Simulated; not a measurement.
What PBE and CCSD(T) cost for C4H3FS

C4H3FS (SMILES C=C1C=C(F)S1) has 9 atoms, and is taken here as neutral and with spin multiplicity 1. A run at the CCSD(T)/def2-TZVPP level (239 basis functions) took 1.9 min, on 4 threads of an Arm Neoverse V2. Every run below took under five minutes.

Neighbour distances: C–S 1.77 to 1.81 Å, C–F 1.30 Å, C–C 1.32 to 1.46 Å, C–H 1.08 Å. Single points, run with an electronic-structure code. Hardware for each run: 4 threads of an Arm Neoverse V2.

Method     Basis                       Energy (hartree)  Correlation energy (hartree)  HOMO–LUMO gap (eV)  Dipole (D)  Wall time  Notes
PBE-D4     def2-TZVPP (239 functions)  −651.85265        –                             3.60                1.29        2.1 s      also forces
r²SCAN-D4  def2-TZVPP (239 functions)  −652.14371        –                             3.96                1.38        3.9 s      also forces
B3LYP-D4   def2-TZVPP (239 functions)  −652.33013        –                             5.24                1.41        3.8 s      also forces
PBE0-D4    def2-TZVPP (239 functions)  −651.88871        –                             5.66                –           2.4 s
ωB97X-V    def2-TZVPP (239 functions)  −652.15694        –                             10.12               –           6.0 s
B2PLYP     def2-TZVPP (239 functions)  −651.98262        –                             –                   –           4.8 s      10 frozen orbitals
MP2        def2-QZVPP (445 functions)  −651.35433        −1.12008                      –                   –           17 s       10 frozen orbitals
CCSD(T)    def2-TZVPP (239 functions)  −651.33276        −1.12051                      –                   –           1.9 min    10 frozen orbitals

With matching settings and hardware, r²SCAN-D4/def2-TZVPP took about 1.8 times as long as PBE-D4/def2-TZVPP, and B3LYP-D4/def2-TZVPP about 1.8 times. No ratio to PBE-D4/def2-TZVPP is drawn for the other higher levels, since the runs differ in settings.

The CCSD(T)/def2-TZVPP run was launched with:
    dft run in.yaml --threads 4 --pin off --events-out ev --progress --plain --max-ram 10444MiB

Each time is the wall time of a single run on a shared host, where other jobs can slow it. The program was a development build of December 2026, and later builds may differ in speed. Unless noted, its times include a search for a lower state from other starts. The results hold for the settings shown, and need not be converged.
